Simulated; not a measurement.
# Timings for Ni3Sb: PBEsol and r²SCAN

The system is a crystal of composition Ni3Sb. A relaxation of cell and atoms at the r²SCAN level (4 atoms, 8×8×8 k mesh) finished in 2.0 min, on 1 thread of an Arm Neoverse V2.

Starting cell: 4 atoms, space group I4/mmm, edges of 4.322 Å, angles of 132.8°, 132.8° and 68.9°, 10.66 Å³ per atom. Relaxation of cell and atoms, computed with an electronic-structure code. Settings: plane waves to 500 eV with PAW; an 8×8×8 k mesh; no spin polarisation. r²SCAN took 2.0 min on 1 thread of an Arm Neoverse V2. Result: relaxed volume 12.54 Å³/atom, no gap.

Starting cell: 4 atoms, space group I4/mmm, edges of 4.309 Å, angles of 132.8°, 132.8° and 69°, 10.57 Å³ per atom. Relaxation of cell and atoms, run with an electronic-structure code. Settings: plane waves to 420 eV with PAW; an 8×8×8 k mesh; no spin polarisation. PBEsol took 60 s on 1 thread of an Arm Neoverse V1. Result: relaxed volume 12.42 Å³/atom, no gap.

The r²SCAN run was launched with `dft run input.yaml --threads 1 --pin off --max-ram 2560MiB --backend cpu --events-out ev --progress --plain --runs-dir out`.

Times are wall-clock times, each measured once on a host shared with other jobs, which makes it rough. The program was a development build of December 2026, and later builds may differ in speed. Results belong to these settings; their convergence is not shown here.
